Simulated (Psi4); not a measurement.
# Timings for C2H5B: B3LYP, ωB97M-V and more

C2H5B (SMILES [BH2-]C=C) has 8 atoms, and is taken here with a charge of −1 and with spin multiplicity 4, which need not be its ground state. A run at the ωB97M-V/aug-cc-pVDZ level (114 basis functions) took 10 min in Psi4, on 1 thread of an Intel Xeon 6975P-C (Granite Rapids).

Neighbour distances: C–C 1.39 Å, B–C 1.49 Å, C–H 1.08 to 1.10 Å, B–H 1.21 Å. Single points, run with Psi4 1.11. Settings: unrestricted.
- B3LYP (6-31G*, 55 functions; Cartesian functions; also forces): 26 s on 1 thread of an Intel Xeon Platinum 8488C (Sapphire Rapids); energy −103.79343 hartree
- ωB97M-V (aug-cc-pVDZ, 114 functions): 10 min on 1 thread of an Intel Xeon 6975P-C (Granite Rapids); energy −103.74669 hartree
- ωB97X-V (aug-cc-pVDZ, 114 functions): 4.6 min on 1 thread of an AMD EPYC 9R45 (Zen 5); energy −103.78195 hartree

No ratio to B3LYP/6-31G* is drawn for ωB97M-V/aug-cc-pVDZ or ωB97X-V/aug-cc-pVDZ, since the runs differ in hardware and settings. The highest filled level lies above zero in at least one run, where the extra charge is then held only by the finite basis.

The ωB97M-V/aug-cc-pVDZ run was launched with `psi4 --qcschema input.json -n 1 --memory 1600MB`.

Each time is the wall time of a single run on a host shared with other jobs, which makes it rough. The results hold for the settings shown, and need not be converged.
